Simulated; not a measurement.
# Timings for SiHSO: PBE, CCSD(T) and more

SiHSO (SMILES [O][SiH]=S) has 4 atoms, and is taken here as neutral and with spin multiplicity 2. A run at the CCSD(T)/def2-TZVPP level (129 basis functions) took 8.0 s, on 2 threads of an AMD EPYC 9R45 (Zen 5). Every run below took under ten seconds.

Neighbour distances: Si–S 2.07 Å, Si–O 1.52 Å, Si–H 1.48 Å. Single points, run with an electronic-structure code. Settings: def2-TZVPP (129 functions); unrestricted. Each run used 2 threads of an AMD EPYC 9R45 (Zen 5).

| Method | Energy (hartree) | Correlation energy (hartree) | Wall time | Notes |
| --- | --- | --- | --- | --- |
| PBE-D4 | −763.16765 | – | 2.5 s |  |
| r²SCAN-D4 | −763.47001 | – | 4.0 s |  |
| B3LYP-D4 | −763.59926 | – | 1.7 s |  |
| PBE0-D4 | −763.21450 | – | 2.1 s |  |
| ωB97M-V | −763.49368 | – | 6.5 s |  |
| CCSD(T) | −762.50755 | −0.53828 | 8.0 s | 11 frozen orbitals |

No ratio to PBE-D4 is drawn for the higher levels, because of different settings or searches for a lower state.

The CCSD(T) run was launched with `dft run in.yaml --threads 2 --pin off --events-out ev --progress --plain --max-ram 4352MiB`.

Each time is the wall time of a single run on a shared host, where other jobs can slow it. The times of the program are those of a development build of December 2026. Unless noted, its times include a search for a lower state from other starts. The results hold for the settings shown, and need not be converged.
